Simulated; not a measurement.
# TaO4 at 3 levels of theory: results, times and hardware

TaO4 has 5 atoms, and is taken here with a charge of −2 and with spin multiplicity 2. A run at the PBE0-D4/def2-TZVPD level (203 basis functions) needed 13 s, on 4 threads of an Arm Neoverse V2, building on an earlier run.

Neighbour distances: Ta–O 1.89 Å. Single points, run with an electronic-structure code. Settings: def2-TZVPD (203 functions); unrestricted; no search from other starts; core potential; started from an earlier run. Hardware for each run: 4 threads of an Arm Neoverse V2.
- PBE-D4: 11 s; energy −357.93007 hartree
- r²SCAN-D4: 24 s; energy −358.06733 hartree
- PBE0-D4: 13 s; energy −357.82367 hartree

No ratio to PBE-D4 is drawn for r²SCAN-D4 or PBE0-D4, because of a start from an earlier run. The highest filled level lies above zero in at least one run, where the extra charge is then held only by the finite basis.

The PBE0-D4 run was launched with `dft run in.yaml --threads 4 --pin off --events-out ev --progress --plain --max-ram 3916MiB`.

Each time is the wall time of a single run on a host shared with other jobs, which makes it rough. The times of the program are those of a development build of December 2026. Results belong to these settings; their convergence is not shown here.
